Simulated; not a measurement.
# Si2PH6 at 2 levels of theory: results, times and hardware

Si2PH6 has 9 atoms, and is taken here with a charge of +1 and with spin multiplicity 1. A run at the r²SCAN-D4/def2-SVP level (84 basis functions) needed 3.6 s, on 1 thread of an Intel Xeon at 2.5 GHz (Skylake/Cascade Lake). Every run below took under ten seconds.

Neighbour distances: Si–P 2.16 to 2.33 Å, P–H 1.39 Å, Si–H 1.46 Å. No bond of normal length joins Si2PH4, H and H, which come within 0.80 Å. Single points, run with an electronic-structure code. Each run used 1 thread of an Intel Xeon at 2.5 GHz (Skylake/Cascade Lake).

| Method | Basis | Energy (hartree) | HOMO–LUMO gap (eV) | Wall time | Notes |
| --- | --- | --- | --- | --- | --- |
| r²SCAN-D4 | def2-SVP (84 functions) | −923.19836 | 2.21 | 3.6 s | no search from other starts |
| HF | STO-3G (33 functions) | −911.34463 | – | 0.47 s |  |

No ratio is drawn from the two times, since the runs differ in settings.

The r²SCAN-D4/def2-SVP run was launched with `dft run input.yaml --threads 1 --pin off --max-ram 2610MiB --events-out events.jsonl --progress --plain --runs-dir runs`.

Times are wall-clock times, each measured once on a host shared with other jobs, which makes it rough. The times of the program are those of a development build of December 2026. Unless noted, its times include a search for a lower state from other starts. The results hold for the settings shown, and need not be converged.
